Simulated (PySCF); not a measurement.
# What KT3 and mPW1PW91 cost for C6H7ClN2

C6H7ClN2 (SMILES C=C(CCl)c1ncc[nH]1) has 16 atoms, and is taken here as neutral and with spin multiplicity 1. An NMR calculation at the mPW1PW91/pcSseg-1 level (195 basis functions) finished in 42 s in PySCF, on 1 thread of an Intel Xeon Platinum 8259CL (Cascade Lake).

Neighbour distances include: C–Cl 1.79 Å, C–N 1.32 to 1.36 Å, C–C 1.33 to 1.50 Å, N–H 1.01 Å. NMR calculations, run with PySCF 2.14.0 (with in-house routines). Settings: pcSseg-1 (195 functions); density fitting. Each run used 1 thread of an Intel Xeon Platinum 8259CL (Cascade Lake).

| Method | Mean C shielding (ppm) | Mean H shielding (ppm) | HOMO–LUMO gap (eV) | Wall time | Notes |
| --- | --- | --- | --- | --- | --- |
| KT3 | 73.4 | 25.19 | 3.48 | 36 s | continuum solvent, water |
| mPW1PW91 | 64.9 | 25.03 | 5.31 | 42 s | continuum solvent, acetonitrile |

No ratio is drawn from the two times, since the runs differ in settings.

Each time is the wall time of a single run on a shared host, where other jobs can slow it. The results hold for the settings shown, and need not be converged.
